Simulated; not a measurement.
# CH6KOSi: results and run times by method

CH6KOSi has 10 atoms, and is taken here with a charge of +1 and with spin multiplicity 1. A run at the CCSD(T)/def2-TZVPPD level (263 basis functions) took 2.8 min, on 4 threads of an Arm Neoverse V1.

Neighbour distances include: K–Si 3.61 Å, K–O 2.63 Å, Si–O 1.67 Å, C–O 1.43 Å. Single points, run with an electronic-structure code. Each run used 4 threads of an Arm Neoverse V1.

| Method | Basis | Energy (hartree) | Correlation energy (hartree) | HOMO–LUMO gap (eV) | Wall time | Notes |
| --- | --- | --- | --- | --- | --- | --- |
| PBE-D4 | def2-TZVPPD (263 functions) | −1005.76903 | – | – | 3.1 s |  |
| revPBE-D4 | def2-TZVPPD (263 functions) | −1006.09399 | – | – | 3.2 s |  |
| B97M-V | def2-TZVPPD (263 functions) | −1006.03204 | – | – | 16 s |  |
| r²SCAN-D4 | def2-TZVPPD (263 functions) | −1006.15704 | – | – | 6.0 s |  |
| HF | STO-3G (38 functions) | −993.41183 | – | – | 0.15 s |  |
| B3LYP-D4 | def2-TZVPPD (263 functions) | −1006.33495 | – | – | 4.2 s |  |
| PBE0-D4 | def2-TZVPPD (263 functions) | −1005.85872 | – | 7.49 | 3.6 s |  |
| ωB97M-V | def2-TZVPPD (263 functions) | −1006.18055 | – | – | 15 s |  |
| B2PLYP | def2-TZVPPD (263 functions) | −1005.92678 | – | – | 8.0 s | 12 frozen orbitals |
| MP2 | def2-QZVPPD (473 functions) | −1005.08736 | −0.78885 | – | 25 s | 12 frozen orbitals |
| CCSD(T) | def2-TZVPPD (263 functions) | −1005.04479 | −0.77223 | – | 2.8 min | 12 frozen orbitals |

On like hardware and at like settings, ωB97M-V/def2-TZVPPD took about 4.7 times as long as PBE-D4/def2-TZVPPD, B2PLYP/def2-TZVPPD about 2.6 times and CCSD(T)/def2-TZVPPD about 54 times. No ratio to PBE-D4/def2-TZVPPD is drawn for MP2/def2-QZVPPD, since the runs differ in settings.

The CCSD(T)/def2-TZVPPD run was launched with `dft run in.yaml --threads 4 --pin off --events-out ev --progress --plain --max-ram 9574MiB`.

Times are wall-clock times, each measured once on a shared host, where other jobs can slow it. The times of the program are those of a development build of December 2026. Unless noted, its times include a search for a lower state from other starts. The results hold for the settings shown, and need not be converged.
